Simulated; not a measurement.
# Timings for Be2CdSe3: PBE and r²SCAN

The system is a crystal of composition Be2CdSe3. A run at the r²SCAN level (12 atoms, 6×6×4 k mesh) finished in 2.8 min, on 1 thread of an Arm Neoverse V1.

Cell: 12 atoms, space group Cmc2_1, edges of 6.725, 6.725 and 6.324 Å, angles of 90°, 90° and 60.1°, 20.66 Å³ per atom. Single points, computed with an electronic-structure code. Settings: a 6×6×4 k mesh; no spin polarisation. Each run used 1 thread of an Arm Neoverse V1.

| Method | Basis | Gap (eV) | Pressure (GPa) | Largest force (eV/Å) | Wall time | Notes |
| --- | --- | --- | --- | --- | --- | --- |
| PBE | PAW, 420 eV | 2.35 | – | – | 2.9 min | started from an earlier run; also analysis of states |
| r²SCAN | PAW, 500 eV | 2.87 | −1.0 | 0.091 | 2.8 min | also forces and stress |

No cost ratio is given, since the runs differ in settings.

The r²SCAN run was launched with `dft run input.yaml --threads 1 --pin off --max-ram 2560MiB --backend cpu --events-out ev --progress --plain --runs-dir out`.

Times are wall-clock times, each measured once on a host shared with other jobs, which makes it rough. The program was a development build of December 2026, and later builds may differ in speed. Gaps are read on the k mesh, which can miss the band edges. The results hold for the settings shown, and need not be converged.
